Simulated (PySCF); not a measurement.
# Si3H9F: results and run times by method

Si3H9F has 13 atoms, and is taken here as neutral and with spin multiplicity 1. A run at the CCSD(T)/def2-TZVP level (196 basis functions) needed 8.2 min in PySCF, on 2 threads of an Intel Xeon Platinum 8259CL (Cascade Lake).

Neighbour distances: Si–Si 2.34 to 2.57 Å, Si–F 1.95 Å, Si–H 1.48 to 1.51 Å. No bond of normal length joins Si3H8F and H, which come within 1.20 Å. The geometry comes from a search for a transition state. Single points, run with PySCF 2.14.0. Settings: density fitting. Each one ran with 2 threads of an Intel Xeon Platinum 8259CL (Cascade Lake).

| Method | Basis | Energy (hartree) | Correlation energy (hartree) | HOMO–LUMO gap (eV) | Dipole (D) | Wall time | Notes |
| --- | --- | --- | --- | --- | --- | --- | --- |
| PBE-D4 | def2-TZVPP (283 functions) | −973.18589 | – | 4.97 | 1.23 | 40 s |  |
| SVWN5 | def2-TZVPP (283 functions) | −969.55949 | – | 4.87 | 1.31 | 28 s |  |
| r²SCAN-D4 | def2-TZVPP (283 functions) | −973.61213 | – | 5.46 | 1.27 | 79 s |  |
| B3LYP-D4 | def2-TZVPP (283 functions) | −973.82235 | – | 6.60 | 1.38 | 39 s |  |
| PBE0-D4 | def2-TZVPP (283 functions) | −973.27181 | – | 6.96 | 1.38 | 28 s |  |
| ωB97M-V | def2-TZVPP (283 functions) | −973.60694 | – | 10.83 | 1.38 | 2.5 min |  |
| PBE-QIDH | def2-TZVPP (283 functions) | −972.99142 | – | – | – | 30 s | 16 frozen orbitals |
| MP2 | def2-TZVPP (283 functions) | −972.13834 | −0.69099 | – | – | 8.4 s | 16 frozen orbitals |
| CCSD(T) | def2-TZVP (196 functions) | −972.19833 | −0.75373 | – | – | 8.2 min | 16 frozen orbitals |

On like hardware and at like settings, ωB97M-V/def2-TZVPP took about 3.8 times as long as PBE-D4/def2-TZVPP, PBE-QIDH/def2-TZVPP about 0.76 times and MP2/def2-TZVPP about 0.21 times. A ratio under one can come from fewer iterations or a quieter host. No ratio to PBE-D4/def2-TZVPP is drawn for CCSD(T)/def2-TZVP, since the runs differ in settings.

The CCSD(T)/def2-TZVP run was launched with `python input.py`.

Each time is the wall time of a single run on a shared host, where other jobs can slow it. Results belong to these settings; their convergence is not shown here.
